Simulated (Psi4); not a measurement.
# BNH3O at 4 levels of theory: results, times and hardware

BNH3O (SMILES N[B]O) has 6 atoms, and is taken here as neutral and with spin multiplicity 4, which need not be its ground state. A run at the B2PLYP/aug-cc-pVDZ level (96 basis functions) took 57 s in Psi4, on 1 thread of an Intel Xeon Platinum 8259CL (Cascade Lake). Every run below took under ten minutes.

Neighbour distances: B–O 1.36 Å, B–N 1.39 Å, O–H 0.96 Å, N–H 1.00 to 1.01 Å. Single points, computed with Psi4 1.11. Settings: unrestricted. Each one ran with 1 thread of an Intel Xeon Platinum 8259CL (Cascade Lake).
- HF (3-21G, 33 functions): 3.9 s; energy −154.67578 hartree, dipole 4.85 D
- B3LYP (6-31G*, 51 functions; Cartesian functions; also forces): 31 s; energy −156.37733 hartree, dipole 2.83 D
- ωB97M-V (aug-cc-pVDZ, 96 functions): 5.3 min; energy −156.35601 hartree, dipole 3.96 D
- B2PLYP (aug-cc-pVDZ, 96 functions; 3 frozen orbitals): 57 s; energy −156.27584 hartree

At the same numerical settings on the same kind of machine, B2PLYP/aug-cc-pVDZ took about 0.18 times as long as ωB97M-V/aug-cc-pVDZ. A ratio under one can come from fewer iterations or a quieter host.

The B2PLYP/aug-cc-pVDZ run was launched with `python run.py`.

Times are wall-clock times, each measured once on a shared host, where other jobs can slow it. The results hold for the settings shown, and need not be converged.
